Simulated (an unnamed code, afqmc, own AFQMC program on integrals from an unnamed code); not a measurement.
# The cost of calculations on MnS

MnS has 2 atoms, and is taken here as neutral and with spin multiplicity 6, which need not be its ground state. A run at the CCSDT(Q)/def2-TZVP level (82 basis functions) took 24 s in the unnamed code, on one NVIDIA H100 GPU and 1 thread of an AMD EPYC 7R13 (Zen 3). Every run below took under five minutes.

Neighbour distances: Mn–S 2.06 Å. Single points, run with the unnamed code.

| Method | Basis | Energy (hartree) | Correlation energy (hartree) | Dipole (D) | Wall time | Hardware | Notes |
| --- | --- | --- | --- | --- | --- | --- | --- |
| PBE | def2-SVP (49 functions) | −1548.50218 | – | – | 1.8 s | 1 thread, Intel Xeon Platinum 8581C (Emerald Rapids) | unrestricted |
| r²SCAN | def2-SVP (49 functions) | −1548.86970 | – | 5.96 | 5.5 s | 1 thread, Intel Xeon Platinum 8581C (Emerald Rapids) | unrestricted; also forces |
| HF | def2-SVP (49 functions) | −1547.08622 | – | – | 2.9 s | 1 thread, Intel Xeon Platinum 8581C (Emerald Rapids) | unrestricted |
| B3LYP | def2-SVP (49 functions) | −1548.94437 | – | – | 1.5 s | 1 thread, Intel Xeon Platinum 8581C (Emerald Rapids) | unrestricted |
| HSE06 | def2-SVP (49 functions) | −1548.53868 | – | – | 1.6 s | 1 thread, Intel Xeon Platinum 8581C (Emerald Rapids) | unrestricted |
| r²SCAN0 | def2-SVP (49 functions) | −1548.83483 | – | – | 3.1 s | 1 thread, Intel Xeon Platinum 8581C (Emerald Rapids) | unrestricted |
| B2PLYP | def2-SVP (49 functions) | −1548.47030 | – | – | 2.2 s | 1 thread, Intel Xeon Platinum 8581C (Emerald Rapids) | 14 frozen orbitals; unrestricted |
| MP2 | 6-31G* (55 functions) | −1547.40689 | −0.18691 | – | 4.5 s | 1 thread, Intel Xeon Platinum 8581C (Emerald Rapids) | 14 frozen orbitals; unrestricted |
| RPA@PBE | def2-SVP (49 functions) | −1547.41827 | −0.43624 | – | 3.1 s | 1 thread, Intel Xeon Platinum 8581C (Emerald Rapids) | 14 frozen orbitals; unrestricted |
| CCSD(T) | def2-SVP (49 functions) | −1547.31614 | −0.25903 | – | 9.5 s | 1 thread, Intel Xeon Platinum 8581C (Emerald Rapids) | 14 frozen orbitals; restricted open-shell; also forces |
| CCSDT(Q) | def2-SVP (49 functions) | −1547.31813 | −0.26102 | – | 30 s | 1 thread, Intel Xeon Platinum 8581C (Emerald Rapids) | 14 frozen orbitals; restricted open-shell |
| CCSDT(Q) | def2-TZVP (82 functions) | −1547.69589 | −0.34439 | – | 24 s | 1 × NVIDIA H100 + 1 thread, AMD EPYC 7R13 (Zen 3) | 14 frozen orbitals; restricted open-shell |

No ratio to PBE/def2-SVP is drawn for the higher levels, because of different hardware or settings or searches for a lower state. ⟨S²⟩ of the unrestricted determinant reaches 9.71, against 8.75 for a pure spin state. CCSDT(Q)/def2-SVP lies 1.99 millihartree below CCSD(T)/def2-SVP. The T1 diagnostic reaches 0.080, so coupled cluster is less dependable here than usual.

The geometry is the same as above. Single point, run with afqmc (an in-house AFQMC program). Settings: def2-TZVPP (106 functions); unrestricted; 13 correlated electrons; integrals made beforehand. AFQMC/HF (phaseless, with the HF trial state; statistical error 1.73 millihartree) result: energy −1547.72417 hartree.

The CCSDT(Q)/def2-TZVP run was launched with `dft run in.yaml --threads 1 --pin off --events-out ev --progress --plain --max-ram 16896MiB --backend cuda --devices 0, --max-vram 18GiB`.

Times are wall-clock times, each measured once on a host shared with other jobs, which makes it rough. Other jobs may have used the GPU too. The times of the unnamed code are those of a development build of December 2026. Unless noted, its times include a search for a lower state from other starts. The results hold for the settings shown, and need not be converged.
